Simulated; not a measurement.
# The cost of calculations on C6H18MoN4

C6H18MoN4 has 29 atoms, and is taken here as neutral and with spin multiplicity 3, which need not be its ground state. A run at the PBE0-D4/def2-TZVP level (458 basis functions) finished in 14 s, on one NVIDIA H100 GPU and 2 threads of an AMD EPYC 7R13 (Zen 3).

Neighbour distances: Mo–N 1.65 to 1.98 Å, C–N 1.45 to 1.46 Å, C–H 1.11 to 1.12 Å. Single points, run with an electronic-structure code. Settings: def2-TZVP (458 functions); unrestricted; no search from other starts; density fitting; core potential. Each one ran with one NVIDIA H100 GPU and 2 threads of an AMD EPYC 7R13 (Zen 3).
- PBE-D4 (started from an earlier run): 14 s; energy −526.29434 hartree
- r²SCAN-D4 (started from an earlier run): 12 s; energy −526.59626 hartree
- PBE0-D4: 14 s; energy −526.26351 hartree

No ratio to PBE-D4 is drawn for r²SCAN-D4 or PBE0-D4, because of different settings or a start from an earlier run.

The PBE0-D4 run was launched with `dft run in.yaml --threads 2 --pin off --events-out ev --progress --plain --max-ram 32768MiB --backend cuda --devices 0, --max-vram 18GiB`.

Each time is the wall time of a single run on a shared host, where other jobs can slow it. Other jobs may have used the GPU too. The program was a development build of December 2026, and later builds may differ in speed. The results hold for the settings shown, and need not be converged.
